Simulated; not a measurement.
How long does CCSD(T) take for C3H15AlSi3?

C3H15AlSi3 has 22 atoms, and is taken here as neutral and with spin multiplicity 1. A run at the CCSD(T)/def2-SVP level (189 basis functions) finished in 78 s, on 4 threads of an Arm Neoverse V2, building on an earlier run. Every run below took under five minutes.

Neighbour distances: Si–C 1.87 Å, Al–C 1.95 to 1.96 Å, Si–H 1.50 Å, C–H 1.10 to 1.11 Å. Single points, computed with an electronic-structure code. Settings: no search from other starts. Each run used 4 threads of an Arm Neoverse V2.

Method     Basis                      Energy (hartree)  Correlation energy (hartree)  HOMO–LUMO gap (eV)  Wall time  Notes
PBE-D4     def2-TZVP (331 functions)  −1233.58656       –                             4.81                5.5 s      started from an earlier run
revPBE-D4  def2-TZVP (331 functions)  −1234.12442       –                             4.91                6.0 s      started from an earlier run
r²SCAN-D4  def2-TZVP (331 functions)  −1234.17054       –                             5.32                12 s       started from an earlier run
HF         6-31G (109 functions)      −1230.79887       –                             12.51               0.95 s
B3LYP-D4   6-31G (109 functions)      −1234.17561       –                             6.41                2.5 s
PBE0-D4    def2-TZVP (331 functions)  −1233.72975       –                             6.78                12 s       started from an earlier run
MP2        def2-TZVP (331 functions)  −1232.10973       −0.94834                      –                   10 s       23 frozen orbitals; started from an earlier run
RPA@PBE    def2-TZVP (331 functions)  −1232.81161       −1.74155                      –                   16 s       23 frozen orbitals; started from an earlier run
CCSD(T)    def2-SVP (189 functions)   −1231.58545       −0.94320                      –                   78 s       23 frozen orbitals; started from an earlier run

No ratio to PBE-D4/def2-TZVP is drawn for the higher levels, because of different settings or a start from an earlier run.

The CCSD(T)/def2-SVP run was launched with:
    dft run in.yaml --threads 4 --pin off --events-out ev --progress --plain --max-ram 4787MiB

Each time is the wall time of a single run on a shared host, where other jobs can slow it. The times of the program are those of a development build of December 2026. Results belong to these settings; their convergence is not shown here.
